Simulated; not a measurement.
The cost of calculations on GaP2

The system is a crystal of composition GaP2. A run at the r²SCAN level (6 atoms, 6×6×8 k mesh) took 23 s, on 1 thread of an Intel Xeon 6975P-C (Granite Rapids).

Cell: 6 atoms, space group Pnnm, edges of 4.960, 6.126 and 3.641 Å, angles of 90°, 18.44 Å³ per atom. Single points with forces and stress, run with an electronic-structure code. Settings: a 6×6×8 k mesh; no spin polarisation. Each one ran with 1 thread of an Intel Xeon 6975P-C (Granite Rapids).

Method  Basis        Gap (eV)  Pressure (GPa)  Largest force (eV/Å)  Wall time  Notes
PBE     PAW, 420 eV  none      0.0             0.005                 66 s       also bands on a path, DOS, Bader charges, populations and fields on a grid
r²SCAN  PAW, 500 eV  none      −2.0            0.167                 23 s

No ratio is drawn from the two times, since the runs differ in settings.

The r²SCAN run was launched with:
    dft run input.yaml --threads 1 --pin off --max-ram 2560MiB --backend cpu --events-out ev --progress --plain --runs-dir out

Times are wall-clock times, each measured once on a host shared with other jobs, which makes it rough. The times of the program are those of a development build of December 2026. Results belong to these settings; their convergence is not shown here.
